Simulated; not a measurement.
Timings for Si3H6Cl: HF and r²SCAN

Si3H6Cl (SMILES [SiH3][SiH+][SiH2]Cl) has 10 atoms, and is taken here with a charge of +1 and with spin multiplicity 1. A run at the r²SCAN-D4/def2-SVP level (102 basis functions) needed 2.1 s, on 2 threads of an Intel Xeon Platinum 8375C (Ice Lake). Every run below took under ten seconds.

Neighbour distances: Si–Cl 2.00 Å, Si–Si 2.38 to 2.39 Å, Si–H 1.47 Å. Single points, run with an electronic-structure code. Each run used 2 threads of an Intel Xeon Platinum 8375C (Ice Lake).

Method     Basis                     Energy (hartree)  HOMO–LUMO gap (eV)  Wall time  Notes
r²SCAN-D4  def2-SVP (102 functions)  −1331.46377       2.36                2.1 s      no search from other starts
HF         STO-3G (42 functions)     −1314.74733       –                   0.32 s

No cost ratio is given, since the runs differ in settings.

The r²SCAN-D4/def2-SVP run was launched with:
    dft run input.yaml --threads 2 --pin off --max-ram 4350MiB --events-out events.jsonl --progress --plain --runs-dir runs

Times are wall-clock times, each measured once on a host shared with other jobs, which makes it rough. The times of the program are those of a development build of December 2026. Unless noted, its times include a search for a lower state from other starts. Results belong to these settings; their convergence is not shown here.
